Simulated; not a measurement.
# Cs7BSn8I24 at 2 levels of theory: results, times and hardware

The system is a supercell of composition Cs7BSn8I24 with a charge of +2 per cell. A run at the HSE06 level (40 atoms, 1×1×1 shifted k mesh) needed 29 s, on one NVIDIA GB200 GPU and 8 threads of an Arm Neoverse V2. Every run below took under a minute.

Cell: 40 atoms, edges of 12.314 Å, angles of 90°, 46.69 Å³ per atom. Single point with forces, populations and analysis of states, run with an electronic-structure code. Settings: plane waves to 420 eV with PAW; a 1×1×1 shifted k mesh; no spin polarisation; symmetry off. HSE06 took 29 s on one NVIDIA GB200 GPU and 8 threads of an Arm Neoverse V2. Result: gap 1.84 eV, largest force 0.107 eV/Å.

Starting cell: 40 atoms, edges of 12.314 Å, angles of 90°, 46.69 Å³ per atom. Its atoms' positions may differ from those above. Relaxation of the atoms, computed with an electronic-structure code. Further output: populations. Settings: plane waves to 420 eV with PAW; a 1×1×1 shifted k mesh; no spin polarisation; symmetry off. PBEsol took 27 s on one NVIDIA GB200 GPU and 8 threads of an Arm Neoverse V2. Result: gap 1.24 eV.

The HSE06 run was launched with `dft run in.yaml --threads 8 --pin off --max-ram 118750MiB --runs-dir r --events-out ev --progress --plain --backend cuda --devices 0, --max-vram 170GiB`.

Each time is the wall time of a single run on a shared host, where other jobs can slow it. Other jobs may have used the GPU too. The times of the program are those of a development build of December 2026. Gaps lie between the cell's highest filled and lowest empty level on the k mesh. Results belong to these settings; their convergence is not shown here.
